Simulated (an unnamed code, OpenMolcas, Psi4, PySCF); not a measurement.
# C2H6Ga: results and run times by method

C2H6Ga (SMILES [CH3][Ga][CH3]) has 9 atoms, and is taken here as neutral and with spin multiplicity 2. A run at the CCSD(T)/def2-TZVPP level (194 basis functions) took 2.5 min in the unnamed code, on 4 threads of an Arm Neoverse V1.

Neighbour distances: Ga–C 2.00 Å, C–H 1.09 Å. Single points, computed with the unnamed code. Settings: unrestricted. Hardware for each run: 4 threads of an Arm Neoverse V1.

| Method | Basis | Energy (hartree) | Correlation energy (hartree) | Dipole (D) | Wall time | Notes |
| --- | --- | --- | --- | --- | --- | --- |
| BLYP-D4 | def2-TZVPP (194 functions) | −2004.70111 | – | – | 2.1 s |  |
| revPBE-D4 | def2-TZVPP (194 functions) | −2004.52289 | – | – | 2.1 s |  |
| B97M-V | def2-TZVPP (194 functions) | −2004.29816 | – | – | 8.5 s |  |
| r²SCAN-D4 | def2-TZVPP (194 functions) | −2004.60875 | – | 0.55 | 5.5 s | also forces |
| HSE06-D4 | def2-TZVPP (194 functions) | −2004.31295 | – | – | 3.3 s |  |
| LC-ωPBE | def2-TZVPP (194 functions) | −2004.36995 | – | – | 2.8 s |  |
| PBE0-D4 | def2-TZVPP (194 functions) | −2004.31905 | – | – | 2.9 s |  |
| PBE-QIDH | def2-TZVPP (194 functions) | −2003.96507 | – | – | 4.2 s | 11 frozen orbitals |
| MP2 | def2-QZVPP (383 functions) | −2003.36218 | −0.83937 | – | 22 s | 11 frozen orbitals |
| RPA@PBE | def2-TZVPP (194 functions) | −2003.38657 | −0.95515 | – | 5.5 s | 11 frozen orbitals |
| CCSD(T) | def2-TZVPP (194 functions) | −2003.09990 | −0.62117 | – | 2.5 min | 11 frozen orbitals |

No ratio to BLYP-D4/def2-TZVPP is drawn for the higher levels, because of different settings or searches for a lower state.

Neighbour distances: Ga–C 2.00 Å, C–H 1.09 Å. Single points, computed with Psi4 1.11. Settings: 6-31G* (72 functions); unrestricted. Each run used 1 thread of an Intel Xeon 6975P-C (Granite Rapids).

| Method | Energy (hartree) | Correlation energy (hartree) | Dipole (D) | Notes |
| --- | --- | --- | --- | --- |
| BLYP | −2004.36863 | – | 0.94 |  |
| TPSS | −2004.36691 | – | 0.85 |  |
| HF | −2002.15828 | – | 0.37 |  |
| ωB97X-V | −2004.15315 | – | 0.71 |  |
| DSD-PBEP86 | −2003.34490 | – | – | 11 frozen orbitals; density fitting for correlation |
| MP2 | −2002.64802 | −0.48974 | – | 11 frozen orbitals |
| MP3 | −2002.64951 | −0.49122 | – | 11 frozen orbitals |
| CCSD(T) | −2002.68023 | −0.52195 | – | 11 frozen orbitals |

MP2 gives 94 % of the correlation energy of CCSD(T).

The geometry is the same as just above. Single points, computed with PySCF 2.14.0. Settings: 6-31G* (72 functions); unrestricted. Each run used 1 thread of an Arm Neoverse V1.

| Method | Energy (hartree) | Correlation energy (hartree) | Dipole (D) | Notes |
| --- | --- | --- | --- | --- |
| PBE | −2003.94397 | – | 0.97 |  |
| r²SCAN | −2004.28441 | – | 0.81 |  |
| PBE0 | −2004.00158 | – | 0.79 |  |
| B2PLYP | −2003.87911 | – | – | 11 frozen orbitals |
| CCSD(T) | −2002.68023 | −0.52195 | – | 11 frozen orbitals |

The geometry is the same as just above. Single points, computed with OpenMolcas 26.06. Settings: 6-31G* (72 functions). Each run used 1 thread of an Arm Neoverse V1.

| Method | Energy (hartree) | Dipole (D) | Notes |
| --- | --- | --- | --- |
| PBE | −2003.94397 | 0.97 | unrestricted; also forces |
| r²SCAN | −2004.28427 | 0.81 | unrestricted |
| HF | −2002.15828 | 0.37 | unrestricted; also forces |
| B3LYP | −2004.41112 | 0.79 | unrestricted; also forces |
| CCSD(T) | −2002.68022 | – | 11 frozen orbitals; restricted open-shell |

The CCSD(T)/def2-TZVPP run was launched with `dft run in.yaml --threads 4 --pin off --events-out ev --progress --plain --max-ram 10444MiB`.

Each time is the wall time of a single run on a host shared with other jobs, which makes it rough. The unnamed code was a development build of December 2026, and later builds may differ in speed. Unless noted, its times include a search for a lower state from other starts. Results belong to these settings; their convergence is not shown here.
